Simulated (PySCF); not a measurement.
# How long does PBE0 take for C4H10N?

C4H10N (SMILES CCCC[NH-]) has 15 atoms, and is taken here with a charge of −1 and with spin multiplicity 1. A run at the PBE0-D3(BJ)/ma-def2-TZVP level (235 basis functions) finished in 17 s in PySCF, on 1 thread of an Arm Neoverse V2.

Neighbour distances: C–N 1.41 Å, C–C 1.52 to 1.56 Å, N–H 1.03 Å, C–H 1.10 to 1.14 Å. Single points, computed with PySCF 2.14.0 (with in-house routines). Settings: ma-def2-TZVP (235 functions); density fitting. Each run used 1 thread of an Arm Neoverse V2.
- BLYP-D3(BJ): 26 s; energy −213.14162 hartree, HOMO–LUMO gap 0.64 eV
- BHandHLYP: 12 s; energy −213.08332 hartree, HOMO–LUMO gap 3.16 eV
- PBE0-D3(BJ) (also fields on a grid): 17 s; energy −212.97628 hartree, HOMO–LUMO gap 1.92 eV

At the same numerical settings on the same kind of machine, BHandHLYP took about 0.47 times as long as BLYP-D3(BJ). A ratio under one can come from fewer iterations or a quieter host. No ratio to BLYP-D3(BJ) is drawn for PBE0-D3(BJ), since the runs differ in settings. The highest filled level lies above zero in at least one run, where the extra charge is then held only by the finite basis.

Times are wall-clock times, each measured once on a host shared with other jobs, which makes it rough. The results hold for the settings shown, and need not be converged.
